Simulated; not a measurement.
Timings for TiHCl2: PBE, CCSDT(Q) and more

TiHCl2 has 4 atoms, and is taken here with a charge of +1 and with spin multiplicity 1. A run at the CCSDT(Q)/def2-SVP level (72 basis functions) finished in 17 s, on one NVIDIA H100 GPU and 2 threads of an AMD EPYC 7R13 (Zen 3). Every run below took under a minute.

Neighbour distances: Ti–Cl 2.20 Å, Ti–H 1.72 Å. Single points, computed with an electronic-structure code. Settings: def2-SVP (72 functions).

Method    Energy (hartree)  Correlation energy (hartree)  Wall time  Hardware                                            Notes
BLYP      −1769.86943       –                             4.8 s      1 thread, AMD EPYC 7R13 (Zen 3)                     unrestricted
PBE       −1769.24366       –                             2.7 s      1 thread, AMD EPYC 7R13 (Zen 3)                     unrestricted
r²SCAN    −1769.75217       –                             7.5 s      1 thread, AMD EPYC 7R13 (Zen 3)                     unrestricted
HF        −1767.35697       –                             17 s       1 thread, AMD EPYC 7R13 (Zen 3)                     unrestricted
B3LYP     −1769.86976       –                             5.5 s      1 thread, AMD EPYC 7R13 (Zen 3)                     unrestricted
PBE0      −1769.31200       –                             5.5 s      1 thread, AMD EPYC 7R13 (Zen 3)                     unrestricted
ωB97M-V   −1769.70903       –                             22 s       1 thread, AMD EPYC 7R13 (Zen 3)                     unrestricted
B2PLYP    −1769.27309       –                             21 s       1 thread, AMD EPYC 7R13 (Zen 3)                     19 frozen orbitals; unrestricted
RPA@PBE   −1767.96553       −0.70329                      8.5 s      1 thread, AMD EPYC 7R13 (Zen 3)                     19 frozen orbitals; unrestricted
CCSD(T)   −1767.78983       −0.45434                      3.6 s      1 thread, AMD EPYC 7R13 (Zen 3)                     19 frozen orbitals
CCSDT(Q)  −1767.79575       −0.46026                      17 s       1 × NVIDIA H100 + 2 threads, AMD EPYC 7R13 (Zen 3)  19 frozen orbitals

No ratio to PBE is drawn for the higher levels, because of different hardware or settings or searches for a lower state. ⟨S²⟩ of the unrestricted determinant reaches 0.73, against 0.00 for a pure spin state. CCSDT(Q) lies 5.92 millihartree below CCSD(T). The T1 diagnostic reaches 0.047, so coupled cluster is less dependable here than usual.

The CCSDT(Q) run was launched with:
    dft run in.yaml --threads 2 --pin off --events-out ev --progress --plain --max-ram 24576MiB --backend cuda --devices 0, --max-vram 18GiB

Each time is the wall time of a single run on a host shared with other jobs, which makes it rough. Other jobs may have used the GPU too. The program was a development build of December 2026, and later builds may differ in speed. Unless noted, its times include a search for a lower state from other starts. The results hold for the settings shown, and need not be converged.
